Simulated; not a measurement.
C2HMgN: results and run times by method

C2HMgN has 5 atoms, and is taken here as neutral and with spin multiplicity 1. A run at the r²SCAN-D4/def2-SVP level (65 basis functions) needed 1.6 s, on 1 thread of an Arm Neoverse V2.

Neighbour distances: Mg–C 2.09 to 2.13 Å, C–N 1.22 to 1.39 Å, C–H 1.12 Å. Single points, computed with an electronic-structure code. Each run used 1 thread of an Arm Neoverse V2.

Method     Basis                    Energy (hartree)  Wall time  Notes
r²SCAN-D4  def2-SVP (65 functions)  −331.16487        1.6 s      no search from other starts
HF         STO-3G (25 functions)    −325.97405        0.12 s

No cost ratio is given, since the runs differ in settings.

The r²SCAN-D4/def2-SVP run was launched with:
    dft run input.yaml --threads 1 --pin off --max-ram 2610MiB --events-out events.jsonl --progress --plain --runs-dir runs

Each time is the wall time of a single run on a shared host, where other jobs can slow it. The times of the program are those of a development build of December 2026. Unless noted, its times include a search for a lower state from other starts. Results belong to these settings; their convergence is not shown here.
